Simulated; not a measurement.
# Ba25Sr2Ti27O81: results and run times by method

The system is a periodic cell of composition Ba25Sr2Ti27O81. A run at the HSE06 level (135 atoms, 1×1×1 k mesh) finished in 77 s, on one NVIDIA GB200 GPU and 8 threads of an Arm Neoverse V2. Every run below took under five minutes.

Cell: 135 atoms, edges of 11.899 Å, angles of 90°, 12.48 Å³ per atom. Single point with forces, populations and analysis of states, computed with an electronic-structure code. Settings: plane waves to 420 eV with PAW; a 1×1×1 k mesh; no spin polarisation. HSE06 took 77 s on one NVIDIA GB200 GPU and 8 threads of an Arm Neoverse V2. Result: gap 3.40 eV, largest force 0.300 eV/Å.

Starting cell: 135 atoms, space group P1, edges of 11.896 Å, angles of 90°, 12.47 Å³ per atom. Relaxation of the atoms and part of the cell, computed with an electronic-structure code. Further output: populations. Settings: plane waves to 420 eV with PAW; a 1×1×1 shifted k mesh; no spin polarisation. PBEsol took 10 s on one NVIDIA GB200 GPU and 8 threads of an Arm Neoverse V2. Result: relaxed volume 12.48 Å³/atom, gap 2.75 eV.

The HSE06 run was launched with `dft run in.yaml --threads 8 --pin off --max-ram 118750MiB --runs-dir r --events-out ev --progress --plain --backend cuda --devices 0, --max-vram 170GiB`.

Times are wall-clock times, each measured once on a host shared with other jobs, which makes it rough. Other jobs may have used the GPU too. The program was a development build of December 2026, and later builds may differ in speed. Gaps are read on the k mesh, which can miss the band edges. Results belong to these settings; their convergence is not shown here.
